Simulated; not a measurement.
# Pt3Ga7 at 2 levels of theory: results, times and hardware

The system is a crystal of composition Pt3Ga7. A relaxation of cell and atoms at the r²SCAN level (20 atoms, 6×6×6 k mesh) took 2.6 min, on 4 threads of an Arm Neoverse V2.

Starting cell: 20 atoms, space group Im-3m, edges of 7.712 Å, angles of 109.5°, 17.65 Å³ per atom. Relaxations of cell and atoms, run with an electronic-structure code. Settings: a 6×6×6 k mesh; no spin polarisation.
- PBE (plane waves to 420 eV with PAW; also fields on a grid): 6.6 min on 1 thread of an Arm Neoverse V1; relaxed volume 17.60 Å³/atom, no gap
- r²SCAN (plane waves to 500 eV with PAW): 2.6 min on 4 threads of an Arm Neoverse V2; relaxed volume 17.02 Å³/atom, no gap

No cost ratio is given, since the runs differ in hardware and settings.

The r²SCAN run was launched with `dft run input.yaml --threads 4 --pin off --max-ram 8192MiB --backend cpu --events-out ev --progress --plain --runs-dir out`.

Each time is the wall time of a single run on a host shared with other jobs, which makes it rough. The times of the program are those of a development build of December 2026. Results belong to these settings; their convergence is not shown here.
